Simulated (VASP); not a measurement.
TiBr2F: results and run times by method

The system is a crystal of composition TiBr2F. A run at the r²SCAN level (4 atoms, 12×12×6 k mesh) finished in 20 min in VASP, with 1 MPI rank on an Intel Xeon.

Cell: 4 atoms, space group P6/mmm, edges of 3.689, 3.689 and 9.266 Å, angles of 90°, 90° and 120°, 27.31 Å³ per atom. Single points with forces and stress, run with VASP 6.6.1. Settings: a 12×12×6 k mesh; no spin polarisation.

Method  Basis                       Gap (eV)  Pressure (GPa)  Largest force (eV/Å)  Wall time  Hardware                       Notes
PBE     PAW (Br, F, Ti_sv), 520 eV  none      −0.1            0.016                 6.9 min    1 MPI rank, virtual AMD Turin  also fields on a grid
r²SCAN  PAW (Br, F, Ti_sv), 660 eV  none      −0.9            0.092                 20 min     1 MPI rank, Intel Xeon

No ratio is drawn from the two times, since the runs differ in hardware and settings. The time of r²SCAN includes a first step with PBE, which took 6.2 min. A busy host probably lengthened the run of PBE.

Each step of the r²SCAN run was launched with:
    mpirun -np 1 vasp_std > vasp.out

Each time is the wall time of a single run on a host shared with other jobs, which makes it rough. Results belong to these settings; their convergence is not shown here.
